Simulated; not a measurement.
# Timings for InAlN2: PBE, HSE06 and more

The system is a crystal of composition InAlN2. A run at the HSE06 level (8 atoms, 4×4×4 k mesh) finished in 3.2 min, on 4 threads of an AMD EPYC 7R43 (Zen 3). Every run below took under five minutes.

Cell: 8 atoms, space group Pmn2_1, edges of 3.295, 5.858 and 5.281 Å, angles of 90°, 12.74 Å³ per atom. Single points with forces, stress and bands on a path, run with an electronic-structure code. Settings: no spin polarisation. Each one ran with 4 threads of an AMD EPYC 7R43 (Zen 3).
- PBE (plane waves to 420 eV with PAW; 8×4×6 mesh): 14 s; gap 1.11 eV, pressure 4.3 GPa, largest force 0.072 eV/Å
- r²SCAN (plane waves to 500 eV with PAW; 8×4×6 mesh): 20 s; gap 1.48 eV, pressure 0.0 GPa, largest force 0.001 eV/Å
- HSE06 (plane waves to 420 eV with PAW; 4×4×4 mesh; also fields on a grid): 3.2 min; gap 2.20 eV, pressure −1.1 GPa, largest force 0.157 eV/Å
- PBE0 (plane waves to 420 eV with PAW; 4×4×4 mesh): 3.7 min; gap 2.89 eV, pressure −1.2 GPa, largest force 0.160 eV/Å

No ratio to PBE is drawn for r²SCAN, HSE06 or PBE0, since the runs differ in settings.

Starting cell: 8 atoms, space group Pmn2_1, edges of 3.312, 6.748 and 4.683 Å, angles of 90°, 13.08 Å³ per atom. Relaxation of cell and atoms, computed with an electronic-structure code. Further output: fields on a grid. Settings: plane waves to 500 eV with PAW; an 8×4×6 k mesh; no spin polarisation. r²SCAN took 1.9 min on 4 threads of an Intel Xeon at 2.5 GHz (Skylake/Cascade Lake). Result: relaxed volume 12.75 Å³/atom, gap 1.30 eV.

The HSE06 run was launched with `dft run input.yaml --threads 4 --pin off --max-ram 6451MiB --backend cpu --events-out ev --progress --plain --runs-dir out`.

Times are wall-clock times, each measured once on a shared host, where other jobs can slow it. The times of the program are those of a development build of December 2026. Gaps are read on the k mesh, which can miss the band edges. The results hold for the settings shown, and need not be converged.
